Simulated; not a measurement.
# Timings for Pb3O4: BLYP, CCSD(T) and more

Pb3O4 has 7 atoms, and is taken here with a charge of +1 and with spin multiplicity 2. A run at the CCSD(T)/def2-SVP level (134 basis functions) took 3.7 min, on 4 threads of an Arm Neoverse V1, building on an earlier run.

Neighbour distances: Pb–Pb 3.25 to 3.41 Å, Pb–O 2.21 to 2.34 Å, O–O 1.28 Å. Single points, run with an electronic-structure code. Settings: unrestricted; no search from other starts; core potential; started from an earlier run. Each one ran with 4 threads of an Arm Neoverse V1.

| Method | Basis | Energy (hartree) | Correlation energy (hartree) | Wall time | Notes |
| --- | --- | --- | --- | --- | --- |
| BLYP-D4 | def2-TZVP (274 functions) | −879.41107 | – | 8.5 s |  |
| revPBE-D4 | def2-TZVP (274 functions) | −879.64487 | – | 8.0 s |  |
| r²SCAN-D4 | def2-TZVP (274 functions) | −879.59740 | – | 19 s |  |
| PBE0-D4 | def2-TZVP (274 functions) | −879.13572 | – | 22 s |  |
| PBE-QIDH | def2-TZVP (274 functions) | −878.40197 | – | 35 s | 16 frozen orbitals |
| MP2 | def2-TZVP (274 functions) | −876.98888 | −2.14953 | 26 s | 16 frozen orbitals |
| CCSD(T) | def2-SVP (134 functions) | −875.51841 | −1.07481 | 3.7 min | 16 frozen orbitals |

No ratio to BLYP-D4/def2-TZVP is drawn for the higher levels, because of different settings or a start from an earlier run.

The CCSD(T)/def2-SVP run was launched with `dft run in.yaml --threads 4 --pin off --events-out ev --progress --plain --max-ram 4787MiB`.

Times are wall-clock times, each measured once on a host shared with other jobs, which makes it rough. The program was a development build of December 2026, and later builds may differ in speed. Results belong to these settings; their convergence is not shown here.
